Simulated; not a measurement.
# Timings for B4: PBE, PBE0 and more

B4 has 4 atoms, and is taken here as neutral and with spin multiplicity 3, which need not be its ground state. A run at the PBE0-D4/def2-TZVPD level (148 basis functions) took 3.2 s, on 4 threads of an Arm Neoverse V1. Every run below took under ten seconds.

Neighbour distances: B–B 1.56 to 1.78 Å. Single points, run with an electronic-structure code. Settings: def2-TZVPD (148 functions); unrestricted; no search from other starts. Each one ran with 4 threads of an Arm Neoverse V1.

| Method | Energy (hartree) | Wall time | Notes |
| --- | --- | --- | --- |
| PBE-D4 | −98.95808 | 2.5 s | started from an earlier run |
| r²SCAN-D4 | −99.05138 | 5.0 s | started from an earlier run |
| PBE0-D4 | −98.97010 | 3.2 s |  |

No ratio to PBE-D4 is drawn for r²SCAN-D4 or PBE0-D4, because of different settings or a start from an earlier run.

The PBE0-D4 run was launched with `dft run in.yaml --threads 4 --pin off --events-out ev --progress --plain --max-ram 3916MiB`.

Times are wall-clock times, each measured once on a host shared with other jobs, which makes it rough. The program was a development build of December 2026, and later builds may differ in speed. The results hold for the settings shown, and need not be converged.
